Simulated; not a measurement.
# Timings for TlF: PBE, HSE06 and more

The system is a periodic cell of composition TlF. A run at the HSE06 level (4 atoms, 4×4×4 k mesh) finished in 15 min, on 1 thread of an Intel Xeon Platinum 8259CL (Cascade Lake).

Cell: 4 atoms, edges of 4.386, 4.414 and 5.692 Å, angles of 90°, 27.55 Å³ per atom. Single points, computed with an electronic-structure code. Settings: plane waves to 420 eV with PAW; no spin polarisation. Hardware for each run: 1 thread of an Intel Xeon Platinum 8259CL (Cascade Lake).

| Method | k mesh | Gap (eV) | Pressure (GPa) | Largest force (eV/Å) | Wall time | Notes |
| --- | --- | --- | --- | --- | --- | --- |
| PBE | 6×6×4 | 3.23 | – | – | 6.3 s | started from an earlier run; also analysis of states |
| PBEsol | 6×6×4 | 3.16 | −2.0 | 0.284 | 59 s | also forces, stress, bands on a path, DOS, Bader charges and populations |
| HSE06 | 4×4×4 | 4.13 | −0.8 | 0.139 | 15 min | also forces, stress, bands on a path, DOS and populations |

No ratio to PBE is drawn for HSE06, since the runs differ in settings.

The HSE06 run was launched with `dft run input.yaml --threads 1 --pin off --max-ram 2560MiB --backend cpu --events-out ev --progress --plain --runs-dir out`.

Times are wall-clock times, each measured once on a shared host, where other jobs can slow it. The times of the program are those of a development build of December 2026. Gaps are read on the k mesh, which can miss the band edges. Results belong to these settings; their convergence is not shown here.
